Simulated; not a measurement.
# What PBEsol and HSE06 cost for Si95C96Sb

The system is a supercell of composition Si95C96Sb with a charge of +1 per cell. A run at the HSE06 level (192 atoms, 1×1×1 shifted k mesh) took 87 s, on one NVIDIA GB200 GPU and 8 threads of an Arm Neoverse V2.

Cell: 192 atoms, edges of 12.312, 15.994 and 10.076 Å, angles of 90°, 10.33 Å³ per atom. Single point with forces, populations and analysis of states, run with an electronic-structure code. Settings: plane waves to 420 eV with PAW; a 1×1×1 shifted k mesh; no spin polarisation; symmetry off. HSE06 took 87 s on one NVIDIA GB200 GPU and 8 threads of an Arm Neoverse V2. Result: gap 3.54 eV, largest force 0.150 eV/Å.

Starting cell: 192 atoms, edges of 12.312, 15.994 and 10.076 Å, angles of 90°, 10.33 Å³ per atom. Its atoms' positions may differ from those above. Relaxation of the atoms, computed with an electronic-structure code. Further output: populations. Settings: plane waves to 420 eV with PAW; a 1×1×1 shifted k mesh; no spin polarisation; symmetry off. PBEsol took 7.5 s on one NVIDIA GB200 GPU and 8 threads of an Arm Neoverse V2. Result: gap 2.48 eV.

The HSE06 run was launched with `dft run in.yaml --threads 8 --pin off --max-ram 118750MiB --runs-dir r --events-out ev --progress --plain --backend cuda --devices 0, --max-vram 170GiB`.

Times are wall-clock times, each measured once on a host shared with other jobs, which makes it rough. Other jobs may have used the GPU too. The times of the program are those of a development build of December 2026. Gaps lie between the cell's highest filled and lowest empty level on the k mesh. The results hold for the settings shown, and need not be converged.
